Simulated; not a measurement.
# How long does CCSD(T) take for CH3NSi?

CH3NSi has 6 atoms, and is taken here as neutral and with spin multiplicity 1. A run at the CCSD(T)/def2-TZVPP level (146 basis functions) took 9.5 s, on 2 threads of an Arm Neoverse V2.

Neighbour distances: Si–N 1.55 Å, C–N 1.41 Å, C–H 1.10 Å. Single points, computed with an electronic-structure code. Settings: def2-TZVPP (146 functions). Each one ran with 2 threads of an Arm Neoverse V2.

| Method | Energy (hartree) | Correlation energy (hartree) | HOMO–LUMO gap (eV) | Wall time | Notes |
| --- | --- | --- | --- | --- | --- |
| PBE-D4 | −383.91682 | – | – | 1.1 s |  |
| r²SCAN-D4 | −384.09371 | – | – | 2.0 s |  |
| B3LYP-D4 | −384.20952 | – | – | 1.2 s |  |
| PBE0-D4 | −383.94305 | – | 6.32 | 1.2 s |  |
| ωB97M-V | −384.12176 | – | – | 4.2 s |  |
| CCSD(T) | −383.53931 | −0.52585 | – | 9.5 s | 7 frozen orbitals |

At the same numerical settings on the same kind of machine, r²SCAN-D4 took about 1.9 times as long as PBE-D4, ωB97M-V about 4.0 times and CCSD(T) about 9.1 times.

The CCSD(T) run was launched with `dft run in.yaml --threads 2 --pin off --events-out ev --progress --plain --max-ram 4352MiB`.

Each time is the wall time of a single run on a shared host, where other jobs can slow it. The program was a development build of December 2026, and later builds may differ in speed. Unless noted, its times include a search for a lower state from other starts. Results belong to these settings; their convergence is not shown here.
